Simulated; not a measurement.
# What r²SCAN and PBE0 cost for AlH4OBr

AlH4OBr has 7 atoms, and is taken here as neutral and with spin multiplicity 1. A geometry optimisation at the PBE0-D4/def2-SVP level (84 basis functions) finished in 33 s, on 2 threads of an Arm Neoverse V1. Every run below took under a minute.

Neighbour distances at the start: Al–O 1.76 Å, Br–H 1.50 Å, Al–H 1.58 to 1.59 Å, O–H 0.96 Å. No bond of normal length joins AlH3O and HBr, which come within 2.20 Å. Geometry optimisation, computed with an electronic-structure code. Settings: def2-SVP (84 functions). PBE0-D4 took 33 s on 2 threads of an Arm Neoverse V1. Result: energy −2893.35406 hartree, dipole 4.65 D.

Neighbour distances at the start: Al–O 1.76 Å, Br–H 1.50 Å, Al–H 1.58 to 1.59 Å, O–H 0.96 Å. No bond of normal length joins AlH3O and HBr, which come within 2.20 Å. Geometry optimisation, computed with an electronic-structure code. Settings: def2-SVP (84 functions). r²SCAN-D4 took 41 s on 2 threads of an Arm Neoverse V2. Result: energy −2893.77401 hartree, dipole 4.76 D.

The PBE0-D4 run was launched with `dft run input.yaml --threads 2 --pin off --max-ram 3072MiB --backend cpu --events-out ev --progress --plain --runs-dir out`.

Times are wall-clock times, each measured once on a shared host, where other jobs can slow it. The program was a development build of December 2026, and later builds may differ in speed. Unless noted, its times include a search for a lower state from other starts. Results belong to these settings; their convergence is not shown here.
